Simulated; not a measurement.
# CH7GaO2 at 12 levels of theory: results, times and hardware

CH7GaO2 has 11 atoms, and is taken here as neutral and with spin multiplicity 1. A run at the CCSD(T)/def2-TZVPP level (239 basis functions) took 21 s, on 8 threads of an Intel Xeon 6975P-C (Granite Rapids). Every run below took under a minute.

Neighbour distances include: Ga–O 1.78 to 1.79 Å, Ga–C 2.14 Å, Ga–H 1.67 to 1.78 Å, O–H 0.96 Å. The geometry comes from a search for a transition state. Single points, run with an electronic-structure code. Each run used 8 threads of an Intel Xeon 6975P-C (Granite Rapids).

| Method | Basis | Energy (hartree) | Correlation energy (hartree) | HOMO–LUMO gap (eV) | Wall time | Notes |
| --- | --- | --- | --- | --- | --- | --- |
| BLYP-D4 | def2-TZVPP (239 functions) | −2117.70494 | – | – | 0.80 s |  |
| PBE-D4 | def2-TZVPP (239 functions) | −2117.17230 | – | – | 0.80 s |  |
| B97M-V | def2-TZVPP (239 functions) | −2117.26232 | – | – | 2.0 s |  |
| r²SCAN-D4 | def2-TZVPP (239 functions) | −2117.57346 | – | – | 1.3 s |  |
| HF | STO-3G (40 functions) | −2089.88182 | – | – | 0.10 s |  |
| B3LYP-D4 | def2-TZVPP (239 functions) | −2117.74477 | – | – | 0.85 s |  |
| PBE0-D4 | def2-TZVPP (239 functions) | −2117.21546 | – | 6.91 | 0.95 s |  |
| ωB97M-V | def2-TZVPP (239 functions) | −2117.48678 | – | – | 2.1 s |  |
| B2PLYP | def2-TZVPP (239 functions) | −2117.17215 | – | – | 1.7 s | 12 frozen orbitals |
| MP2 | def2-QZVPP (470 functions) | −2116.24590 | −1.24479 | – | 7.5 s | 12 frozen orbitals |
| RPA@PBE | def2-TZVPP (239 functions) | −2116.36263 | −1.48030 | – | 2.2 s | 12 frozen orbitals |
| CCSD(T) | def2-TZVPP (239 functions) | −2115.94810 | −0.99738 | – | 21 s | 12 frozen orbitals |

With matching settings and hardware, B2PLYP/def2-TZVPP took about 0.83 times as long as B97M-V/def2-TZVPP, RPA@PBE/def2-TZVPP about 1.1 times and CCSD(T)/def2-TZVPP about 10 times. A ratio under one can come from fewer iterations or a quieter host. No ratio to B97M-V/def2-TZVPP is drawn for B3LYP-D4/def2-TZVPP, PBE0-D4/def2-TZVPP or MP2/def2-QZVPP, because of different settings or a very short run.

The CCSD(T)/def2-TZVPP run was launched with `dft run in.yaml --threads 8 --pin off --events-out ev --progress --plain --max-ram 19148MiB`.

Times are wall-clock times, each measured once on a shared host, where other jobs can slow it. The times of the program are those of a development build of December 2026. Unless noted, its times include a search for a lower state from other starts. Results belong to these settings; their convergence is not shown here.
